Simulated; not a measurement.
# Zr7SiO16 at 3 levels of theory: results, times and hardware

The system is a periodic cell of composition Zr7SiO16. A relaxation of cell and atoms at the r²SCAN level (24 atoms, 2×4×4 k mesh) took 1.8 min, on 8 threads of an Intel Xeon 6975P-C (Granite Rapids). Every run below took under five minutes.

Starting cell: 24 atoms, space group P1, edges of 10.249, 5.182 and 5.308 Å, angles of 90°, 99.6° and 90°, 11.58 Å³ per atom. Relaxations of cell and atoms, run with an electronic-structure code. Settings: a 2×4×4 k mesh; no spin polarisation.
- PBE (plane waves to 420 eV with PAW (an earlier set)): 76 s on 8 threads of an Intel Xeon Platinum 8488C (Sapphire Rapids); relaxed volume 11.74 Å³/atom, gap 3.86 eV
- PBEsol (plane waves to 420 eV with PAW (an earlier set)): 90 s on 8 threads of an Intel Xeon Platinum 8488C (Sapphire Rapids); relaxed volume 11.34 Å³/atom, gap 3.82 eV
- r²SCAN (plane waves to 500 eV with PAW (an earlier set)): 1.8 min on 8 threads of an Intel Xeon 6975P-C (Granite Rapids); relaxed volume 11.49 Å³/atom, gap 4.42 eV

No ratio to PBE is drawn for r²SCAN, since the runs differ in hardware and settings.

The r²SCAN run was launched with `dft run input.yaml --threads 8 --pin off --max-ram 24576MiB --backend cpu --events-out ev --progress --plain --runs-dir out`.

Each time is the wall time of a single run on a host shared with other jobs, which makes it rough. The times of the program are those of a development build of December 2026. Gaps are read on the k mesh, which can miss the band edges. The results hold for the settings shown, and need not be converged.
